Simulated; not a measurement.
# Timings for C6H14S: PBE, CCSD(T) and more

C6H14S has 21 atoms, and is taken here with a charge of +1 and with spin multiplicity 2. A run at the CCSD(T)/def2-TZVPP level (424 basis functions) needed 7.2 min, on one NVIDIA H100 GPU and 2 threads of an AMD EPYC 7R13 (Zen 3).

Neighbour distances: C–S 1.80 to 1.81 Å, C–C 1.52 Å, C–H 1.09 to 1.10 Å. Single points, computed with an electronic-structure code. Settings: unrestricted. Hardware for each run: one NVIDIA H100 GPU and 2 threads of an AMD EPYC 7R13 (Zen 3).

| Method | Basis | Energy (hartree) | Correlation energy (hartree) | Wall time | Notes |
| --- | --- | --- | --- | --- | --- |
| PBE-D4 | def2-TZVPP (424 functions) | −634.56879 | – | 15 s |  |
| r²SCAN-D4 | def2-TZVPP (424 functions) | −634.89191 | – | 14 s |  |
| B3LYP-D4 | def2-TZVPP (424 functions) | −635.11802 | – | 12 s |  |
| PBE0-D4 | def2-TZVPP (424 functions) | −634.64378 | – | 14 s |  |
| ωB97M-V | def2-TZVPP (424 functions) | −634.89238 | – | 16 s |  |
| B2PLYP | def2-TZVPP (424 functions) | −634.70000 | – | 17 s | 11 frozen orbitals |
| MP2 | def2-QZVPP (832 functions) | −634.02087 | −1.27379 | 25 s | 11 frozen orbitals |
| CCSD(T) | def2-TZVPP (424 functions) | −634.05979 | −1.33525 | 7.2 min | 11 frozen orbitals |

No ratio to PBE-D4/def2-TZVPP is drawn for the higher levels, because of different settings or searches for a lower state. A busy host probably lengthened several of these runs.

The CCSD(T)/def2-TZVPP run was launched with `dft run in.yaml --threads 2 --pin off --events-out ev --progress --plain --max-ram 32768MiB --backend cuda --devices 0, --max-vram 18GiB`.

Times are wall-clock times, each measured once on a shared host, where other jobs can slow it. Other jobs may have used the GPU too. The times of the program are those of a development build of December 2026. Unless noted, its times include a search for a lower state from other starts. Results belong to these settings; their convergence is not shown here.
